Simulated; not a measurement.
# How long does r²SCAN take for MgV2O6?

The system is a crystal of composition MgV2O6. A run at the r²SCAN level (9 atoms, 10×10×10 k mesh) needed 2.3 min, on 1 thread of an Arm Neoverse V2.

Cell: 9 atoms, space group Fm-3m, edges of 5.236 Å, angles of 60°, 11.28 Å³ per atom. Single points with forces and stress, run with an electronic-structure code. Settings: no spin polarisation. Each one ran with 1 thread of an Arm Neoverse V2.
- PBE (plane waves to 420 eV with PAW; 6×6×6 mesh): 4.5 s; no gap, pressure 0.0 GPa
- PBEsol (plane waves to 420 eV with PAW; 10×10×10 mesh; also bands on a path, DOS, Bader charges, populations and fields on a grid): 1.9 min; no gap, pressure −5.5 GPa
- r²SCAN (plane waves to 500 eV with PAW; 10×10×10 mesh; also bands on a path, DOS, Bader charges, populations and fields on a grid): 2.3 min; gap 0.21 eV, pressure −5.3 GPa

No ratio to PBE is drawn for r²SCAN, since the runs differ in settings.

The r²SCAN run was launched with `dft run input.yaml --threads 1 --pin off --max-ram 2560MiB --backend cpu --events-out ev --progress --plain --runs-dir out`.

Each time is the wall time of a single run on a host shared with other jobs, which makes it rough. The times of the program are those of a development build of December 2026. Gaps are read on the k mesh, which can miss the band edges. Results belong to these settings; their convergence is not shown here.
